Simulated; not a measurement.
# What PBE and r²SCAN cost for MgPt7

The system is a crystal of composition MgPt7. A relaxation of cell and atoms at the r²SCAN level (8 atoms, 8×8×8 k mesh) needed 3.2 min, on 1 thread of an Arm Neoverse V1. Every run below took under five minutes.

Starting cell: 8 atoms, space group Fm-3m, edges of 5.606 Å, angles of 60°, 15.57 Å³ per atom. Relaxations of cell and atoms, run with an electronic-structure code. Settings: an 8×8×8 k mesh; no spin polarisation.

| Method | Basis | Relaxed volume (Å³/atom) | Gap (eV) | Wall time | Hardware |
| --- | --- | --- | --- | --- | --- |
| PBE-D3(BJ) | PAW, 420 eV | 15.05 | none | 75 s | 1 thread, Arm Neoverse V2 |
| r²SCAN | PAW, 500 eV | 15.21 | none | 3.2 min | 1 thread, Arm Neoverse V1 |

No ratio is drawn from the two times, since the runs differ in hardware and settings.

The r²SCAN run was launched with `dft run input.yaml --threads 1 --pin off --max-ram 2560MiB --backend cpu --events-out ev --progress --plain --runs-dir out`.

Times are wall-clock times, each measured once on a shared host, where other jobs can slow it. The program was a development build of December 2026, and later builds may differ in speed. The results hold for the settings shown, and need not be converged.
